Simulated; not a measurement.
# What PBE and PBE0 cost for MgAlNH3

MgAlNH3 has 6 atoms, and is taken here with a charge of −1 and with spin multiplicity 1. A geometry optimisation at the PBE0-D4/def2-TZVPD level (142 basis functions) needed 60 s, on 2 threads of an Intel Xeon 6975P-C (Granite Rapids). Every run below took under five minutes.

Neighbour distances at the start: Mg–Al 2.51 Å, Al–N 1.71 Å, Al–H 1.70 Å, N–H 1.02 Å. No bond of normal length joins MgAlNH2 and H, which come within 2.26 Å. Geometry optimisations, run with an electronic-structure code.

| Method | Basis | Energy (hartree) | Wall time | Hardware | Notes |
| --- | --- | --- | --- | --- | --- |
| PBE-D4 | def2-SVP (65 functions) | −498.57615 | 32 s | 1 thread, Arm Neoverse V1 | no search from other starts |
| PBE0-D4 | def2-TZVPD (142 functions) | −498.84537 | 60 s | 2 threads, Intel Xeon 6975P-C (Granite Rapids) |  |

No ratio is drawn from the two times, since the runs differ in hardware and settings.

The PBE0-D4/def2-TZVPD run was launched with `dft run in.yaml --threads 2 --pin off --events-out ev --progress --plain --max-ram 4352MiB`.

Times are wall-clock times, each measured once on a host shared with other jobs, which makes it rough. The program was a development build of December 2026, and later builds may differ in speed. Unless noted, its times include a search for a lower state from other starts. The results hold for the settings shown, and need not be converged.
